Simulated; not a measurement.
# How long does r²SCAN take for Zn2InGaO5?

The system is a crystal of composition Zn2InGaO5. A relaxation of the atoms at the r²SCAN level (18 atoms, 12×12×2 k mesh) took 2.3 min, on 4 threads of an Intel Xeon Platinum 8259CL (Cascade Lake). Every run below took under five minutes.

Starting cell: 18 atoms, space group P6_3/mmc, edges of 3.346, 3.346 and 22.745 Å, angles of 90°, 90° and 120°, 12.25 Å³ per atom. Relaxations of the atoms, computed with an electronic-structure code. Settings: a 12×12×2 k mesh; no spin polarisation.
- PBEsol (plane waves to 420 eV with PAW): 51 s on 4 threads of an Arm Neoverse V1; gap 1.09 eV
- r²SCAN (plane waves to 500 eV with PAW): 2.3 min on 4 threads of an Intel Xeon Platinum 8259CL (Cascade Lake); gap 1.66 eV

No cost ratio is given, since the runs differ in hardware and settings.

The r²SCAN run was launched with `dft run input.yaml --threads 4 --pin off --max-ram 10240MiB --backend cpu --events-out ev --progress --plain --runs-dir out`.

Each time is the wall time of a single run on a host shared with other jobs, which makes it rough. The program was a development build of December 2026, and later builds may differ in speed. Gaps are read on the k mesh, which can miss the band edges. The results hold for the settings shown, and need not be converged.
